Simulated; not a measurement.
# GaH5SeO3: results and run times by method

GaH5SeO3 (SMILES [OH][Ga-]([OH])([OH])[SeH2+]) has 10 atoms, and is taken here as neutral and with spin multiplicity 1. A run at the CCSD(T)/def2-SVP level (131 basis functions) finished in 48 s, on 2 threads of an Arm Neoverse V1. Every run below took under a minute.

Neighbour distances: Ga–Se 2.74 Å, Ga–O 1.79 to 1.80 Å, Se–H 1.47 Å, O–H 0.96 Å. Single points, run with an electronic-structure code. Hardware for each run: 2 threads of an Arm Neoverse V1.
- PBE0 (def2-SVPD, 188 functions; also forces): 11 s; energy −4553.71770 hartree, HOMO–LUMO gap 7.19 eV, dipole 2.39 D
- MP2 (def2-TZVPP, 259 functions; 21 frozen orbitals): 14 s; energy −4552.04986 hartree, correlation energy −1.25263 hartree
- CCSD(T) (def2-SVP, 131 functions; 21 frozen orbitals): 48 s; energy −4551.02767 hartree, correlation energy −1.07183 hartree

No ratio to PBE0/def2-SVPD is drawn for MP2/def2-TZVPP or CCSD(T)/def2-SVP, since the runs differ in settings.

Another geometry was used too. Neighbour distances: Ga–Se 2.65 Å, Ga–O 1.75 to 1.76 Å, Se–H 1.44 to 1.45 Å, O–H 0.95 Å. Single point, run with an electronic-structure code. Settings: def2-SVP (131 functions); no search from other starts. r²SCAN-D4 took 3.9 s on 2 threads of an Arm Neoverse V1. Result: energy −4554.33067 hartree, HOMO–LUMO gap 5.59 eV.

The CCSD(T)/def2-SVP run was launched with `dft run input.yaml --threads 2 --pin off --max-ram 6090MiB --events-out events.jsonl --progress --plain --runs-dir runs`.

Each time is the wall time of a single run on a shared host, where other jobs can slow it. The times of the program are those of a development build of December 2026. Unless noted, its times include a search for a lower state from other starts. Results belong to these settings; their convergence is not shown here.
